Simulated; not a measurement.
# What PBE and HSE06 cost for CoSi127

The system is a supercell of composition CoSi127. A run at the HSE06 level (128 atoms, 1×1×1 shifted k mesh) needed 4.6 min, on one NVIDIA H100 GPU and 4 threads of an AMD EPYC 7R13 (Zen 3), building on an earlier run.

Cell: 128 atoms, edges of 15.471 Å, angles of 60°, 20.46 Å³ per atom. Single points with forces, computed with an electronic-structure code. Settings: spin-polarised; total moment held. Hardware for each run: one NVIDIA H100 GPU and 4 threads of an AMD EPYC 7R13 (Zen 3).
- PBE (plane waves to 420 eV with PAW (an earlier set); 2×2×2 shifted mesh; started from an earlier run; also populations, field gradients and analysis of states): 57 s; gap 0.05 eV, largest force 0.397 eV/Å, net moment 1.00 μB
- r²SCAN (plane waves to 500 eV with PAW (an earlier set); 2×2×2 shifted mesh): 39 s; gap 0.05 eV, largest force 0.335 eV/Å, net moment 1.00 μB
- HSE06 (plane waves to 420 eV with PAW (an earlier set); 1×1×1 shifted mesh; started from an earlier run; also populations, field gradients and analysis of states): 4.6 min; largest force 0.704 eV/Å

No ratio to PBE is drawn for r²SCAN or HSE06, since the runs differ in settings. At one k point in this cell, the results of HSE06 may be off.

Times are wall-clock times, each measured once on a shared host, where other jobs can slow it. Other jobs may have used the GPU too. The times of the program are those of a development build of December 2026. With spin, its times can include a search for a lower state. Gaps lie between the cell's highest filled and lowest empty level on the k mesh. Some runs may not have reached the lowest state. The results hold for the settings shown, and need not be converged.
